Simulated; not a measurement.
# Ga2Te2: results and run times by method

Ga2Te2 has 4 atoms, and is taken here with a charge of +1 and with spin multiplicity 2. A run at the CCSD(T)/def2-SVP level (116 basis functions) needed 40 s, on 4 threads of an Intel Xeon 6975P-C (Granite Rapids), building on an earlier run.

Neighbour distances: Te–Te 2.81 Å, Ga–Te 2.87 Å. Single points, computed with an electronic-structure code. Settings: unrestricted; no search from other starts; core potential. Hardware for each run: 4 threads of an Intel Xeon 6975P-C (Granite Rapids).
- PBE-D4 (def2-TZVP, 196 functions; started from an earlier run): 4.9 s; energy −4385.03717 hartree
- r²SCAN-D4 (def2-TZVP, 196 functions; started from an earlier run): 13 s; energy −4385.79052 hartree
- PBE0-D4 (def2-TZVP, 196 functions): 9.5 s; energy −4385.13220 hartree
- CCSD(T) (def2-SVP, 116 functions; 26 frozen orbitals; started from an earlier run): 40 s; energy −4380.47714 hartree, correlation energy −0.63723 hartree

No ratio to PBE-D4/def2-TZVP is drawn for r²SCAN-D4/def2-TZVP, PBE0-D4/def2-TZVP or CCSD(T)/def2-SVP, because of different settings or a start from an earlier run. The T1 diagnostic reaches 0.075, so coupled cluster is less dependable here than usual.

The CCSD(T)/def2-SVP run was launched with `dft run in.yaml --threads 4 --pin off --events-out ev --progress --plain --max-ram 4787MiB`.

Times are wall-clock times, each measured once on a shared host, where other jobs can slow it. The program was a development build of December 2026, and later builds may differ in speed. Results belong to these settings; their convergence is not shown here.
